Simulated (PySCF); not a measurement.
# Timings for C4H10S2: r²SCAN, B3LYP and more

C4H10S2 (SMILES CCSSCC) has 16 atoms, and is taken here as neutral and with spin multiplicity 3, which need not be its ground state. A run at the B3LYP/6-31G* level (112 basis functions) needed 1.8 min in PySCF, on 1 thread of an Intel Xeon Platinum 8175M (Skylake). Every run below took under five minutes.

Neighbour distances: S–S 2.03 Å, C–S 1.84 Å, C–C 1.51 Å, C–H 1.09 Å. Single points, computed with PySCF 2.14.0. Settings: 6-31G* (112 functions); unrestricted. Hardware for each run: 1 thread of an Intel Xeon Platinum 8175M (Skylake).
- M06-L: 3.7 min; energy −954.59154 hartree, dipole 2.70 D
- r²SCAN: 3.3 min; energy −954.47367 hartree, dipole 2.79 D
- B3LYP: 1.8 min; energy −954.66558 hartree, dipole 2.66 D
- PBE0: 2.0 min; energy −954.15785 hartree, dipole 2.74 D

With matching settings and hardware, PBE0 took about 0.53 times as long as M06-L. A ratio under one can come from fewer iterations or a quieter host.

The B3LYP run was launched with `OMP_NUM_THREADS=1 python calc.py`.

Each time is the wall time of a single run on a host shared with other jobs, which makes it rough. The results hold for the settings shown, and need not be converged.
